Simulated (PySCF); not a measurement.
C2EuN2: results and run times by method

C2EuN2 has 5 atoms, and is taken here as neutral and with spin multiplicity 1. A run at the r²SCAN level (87 basis functions) finished in 4.6 s in PySCF, on 2 threads of an Arm Neoverse V1, building on an earlier run.

Neighbour distances: Eu–C 2.53 Å, C–N 1.17 Å. Single points with forces, computed with PySCF 2.14.0. Settings: Eu lcecp-0-SVP with ECP53, C def2-SVP, N def2-SVP (87 functions); density fitting; 7 f electrons in the core, outside the multiplicity; started from an earlier run. Each one ran with 2 threads of an Arm Neoverse V1.

Method  Energy (hartree)  HOMO–LUMO gap (eV)  Dipole (D)  Wall time
PBE     −214.72708        3.41                6.93        3.5 s
r²SCAN  −214.84213        4.45                7.24        4.6 s

No cost ratio is given, because of a start from an earlier run.

The r²SCAN run was launched with:
    OMP_NUM_THREADS=2 python run.py

Each time is the wall time of a single run on a shared host, where other jobs can slow it. Results belong to these settings; their convergence is not shown here.
